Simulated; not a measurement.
CdGa31As32 at 2 levels of theory: results, times and hardware

The system is a supercell of composition CdGa31As32. A run at the HSE06 level (64 atoms, 1×1×1 shifted k mesh) needed 97 s, on one NVIDIA GB200 GPU and 8 threads of an Arm Neoverse V2. Every run below took under five minutes.

Cell: 64 atoms, edges of 11.320 Å, angles of 90°, 22.67 Å³ per atom. Single points with forces, populations and analysis of states, computed with an electronic-structure code. Settings: a 1×1×1 shifted k mesh; spin-polarised; symmetry off. Hardware for each run: one NVIDIA GB200 GPU and 8 threads of an Arm Neoverse V2.

Method  Basis        Gap (eV)  Largest force (eV/Å)  Net moment (μB)  Wall time
r²SCAN  PAW, 500 eV  0.04      0.172                 0.98             8.3 s
HSE06   PAW, 420 eV  –         0.226                 –                97 s

No cost ratio is given, since the runs differ in settings. At one k point in this cell, the results of HSE06 may be off.

The HSE06 run was launched with:
    dft run in.yaml --threads 8 --pin off --max-ram 118750MiB --runs-dir r --events-out ev --progress --plain --backend cuda --devices 0, --max-vram 170GiB

Each time is the wall time of a single run on a host shared with other jobs, which makes it rough. Other jobs may have used the GPU too. The times of the program are those of a development build of December 2026. With spin, its times can include a search for a lower state. Gaps lie between the cell's highest filled and lowest empty level on the k mesh. Results belong to these settings; their convergence is not shown here.
